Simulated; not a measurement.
# The cost of calculations on LiBePd2

The system is a crystal of composition LiBePd2. A relaxation of cell and atoms at the r²SCAN level (4 atoms, 14×14×14 k mesh) needed 43 s, on 1 thread of an Arm Neoverse V2. Every run below took under a minute.

Starting cell: 4 atoms, space group Fm-3m, edges of 4.050 Å, angles of 60°, 11.74 Å³ per atom. Relaxations of cell and atoms, run with an electronic-structure code. Settings: a 14×14×14 k mesh; no spin polarisation.
- PBE (plane waves to 420 eV with PAW): 24 s on 1 thread of an Intel Xeon Platinum 8375C (Ice Lake); relaxed volume 11.95 Å³/atom, no gap
- r²SCAN (plane waves to 500 eV with PAW): 43 s on 1 thread of an Arm Neoverse V2; relaxed volume 11.67 Å³/atom, no gap

No ratio is drawn from the two times, since the runs differ in hardware and settings.

The r²SCAN run was launched with `dft run input.yaml --threads 1 --pin off --max-ram 2560MiB --backend cpu --events-out ev --progress --plain --runs-dir out`.

Times are wall-clock times, each measured once on a host shared with other jobs, which makes it rough. The times of the program are those of a development build of December 2026. Results belong to these settings; their convergence is not shown here.
